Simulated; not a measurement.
Timings for C4H6FNSe: r²SCAN, CCSD(T) and more

C4H6FNSe (SMILES N#CC(CF)C[SeH]) has 13 atoms, and is taken here as neutral and with spin multiplicity 1. A run at the CCSD(T)/def2-SVP level (146 basis functions) took 74 s, on 2 threads of an Intel Xeon at 2.7 GHz. Every run below took under five minutes.

Neighbour distances include: C–Se 1.98 Å, C–F 1.38 Å, C–N 1.16 Å, C–C 1.47 to 1.55 Å. Single points, run with an electronic-structure code. Each run used 2 threads of an Intel Xeon at 2.7 GHz.

Method   Basis                       Energy (hartree)  Correlation energy (hartree)  Wall time  Notes
MP2      def2-TZVPP (318 functions)  −2710.16956       −1.37012                      28 s       15 frozen orbitals
CCSD(T)  def2-SVP (146 functions)    −2709.33857       −1.19857                      74 s       15 frozen orbitals

No ratio is drawn from the two times, since the runs differ in settings.

Another geometry was used too. Neighbour distances include: C–Se 1.97 Å, C–F 1.37 Å, C–N 1.14 Å, C–C 1.45 to 1.53 Å. Single point, run with an electronic-structure code. Settings: def2-SVP (146 functions); no search from other starts. r²SCAN-D4 took 2.7 s on 2 threads of an Intel Xeon at 2.7 GHz. Result: energy −2711.45322 hartree.

The CCSD(T)/def2-SVP run was launched with:
    dft run input.yaml --threads 2 --pin off --max-ram 5220MiB --events-out events.jsonl --progress --plain --runs-dir runs

Times are wall-clock times, each measured once on a shared host, where other jobs can slow it. The program was a development build of December 2026, and later builds may differ in speed. Unless noted, its times include a search for a lower state from other starts. Results belong to these settings; their convergence is not shown here.
